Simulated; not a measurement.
# MoCl5F: results and run times by method

MoCl5F (SMILES [F][Mo]([Cl])([Cl])([Cl])([Cl])[Cl]) has 7 atoms, and is taken here as neutral and with spin multiplicity 1. A run at the CCSD(T)/def2-SVP level (135 basis functions) took 39 s, on 4 threads of an Arm Neoverse V1. Every run below took under a minute.

Neighbour distances: Mo–Cl 2.26 to 2.27 Å, Mo–F 1.85 Å. Single points, run with an electronic-structure code. Settings: core potential. Each one ran with 4 threads of an Arm Neoverse V1.

| Method | Basis | Energy (hartree) | Correlation energy (hartree) | HOMO–LUMO gap (eV) | Dipole (D) | Wall time | Notes |
| --- | --- | --- | --- | --- | --- | --- | --- |
| BLYP-D4 | def2-TZVPP (297 functions) | −2469.39211 | – | 1.54 | – | 6.0 s |  |
| revPBE-D4 | def2-TZVPP (297 functions) | −2469.03110 | – | 1.60 | – | 6.5 s |  |
| B97M-V | def2-TZVPP (297 functions) | −2468.76289 | – | 1.83 | – | 19 s |  |
| r²SCAN-D4 | def2-TZVPP (297 functions) | −2469.25174 | – | 1.77 | 0.81 | 15 s | also forces |
| HSE06-D4 | def2-TZVPP (297 functions) | −2468.46786 | – | 2.50 | – | 13 s |  |
| LC-ωPBE | def2-TZVPP (297 functions) | −2468.64458 | – | 7.61 | – | 7.0 s |  |
| PBE0-D4 | def2-TZVPP (297 functions) | −2468.50971 | – | 3.26 | – | 13 s |  |
| B2PLYP | def2-TZVPP (297 functions) | −2468.58864 | – | – | – | 19 s | 26 frozen orbitals |
| MP2 | def2-TZVPP (297 functions) | −2466.49546 | −1.86025 | – | – | 28 s | 26 frozen orbitals |
| RPA@PBE | def2-TZVPP (297 functions) | −2467.28609 | −2.78661 | – | – | 20 s | 26 frozen orbitals |
| CCSD(T) | def2-SVP (135 functions) | −2465.06885 | −1.39191 | – | – | 39 s | 26 frozen orbitals |

At the same numerical settings on the same kind of machine, B2PLYP/def2-TZVPP took about 3.1 times as long as BLYP-D4/def2-TZVPP, MP2/def2-TZVPP about 4.6 times and RPA@PBE/def2-TZVPP about 3.3 times. No ratio to BLYP-D4/def2-TZVPP is drawn for r²SCAN-D4/def2-TZVPP or CCSD(T)/def2-SVP, since the runs differ in settings.

The CCSD(T)/def2-SVP run was launched with `dft run in.yaml --threads 4 --pin off --events-out ev --progress --plain --max-ram 11315MiB`.

Times are wall-clock times, each measured once on a host shared with other jobs, which makes it rough. The program was a development build of December 2026, and later builds may differ in speed. Unless noted, its times include a search for a lower state from other starts. Results belong to these settings; their convergence is not shown here.
